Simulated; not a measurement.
# LuCoGa5 at 3 levels of theory: results, times and hardware

The system is a crystal of composition LuCoGa5. A relaxation of cell and atoms at the r²SCAN level (7 atoms, 8×8×6 k mesh) finished in 7.1 min, on 2 threads of an AMD EPYC (Zen 3). Every run below took under ten minutes.

Starting cell: 7 atoms, space group P4/mmm, edges of 4.192, 4.192 and 6.750 Å, angles of 90°, 16.95 Å³ per atom. Relaxations of cell and atoms, run with an electronic-structure code. Settings: an 8×8×6 k mesh; no spin polarisation. Each run used 2 threads of an AMD EPYC (Zen 3).

| Method | Basis | Relaxed volume (Å³/atom) | Gap (eV) | Wall time |
| --- | --- | --- | --- | --- |
| PBE-D3(BJ) | PAW, 420 eV | 16.28 | none | 3.4 min |
| PBEsol | PAW, 420 eV | 16.10 | none | 4.0 min |
| r²SCAN | PAW, 500 eV | 16.33 | none | 7.1 min |

No ratio to PBE-D3(BJ) is drawn for r²SCAN, since the runs differ in settings.

The r²SCAN run was launched with `dft run input.yaml --threads 2 --pin off --max-ram 5120MiB --backend cpu --events-out ev --progress --plain --runs-dir out`.

Each time is the wall time of a single run on a host shared with other jobs, which makes it rough. The times of the program are those of a development build of December 2026. The results hold for the settings shown, and need not be converged.
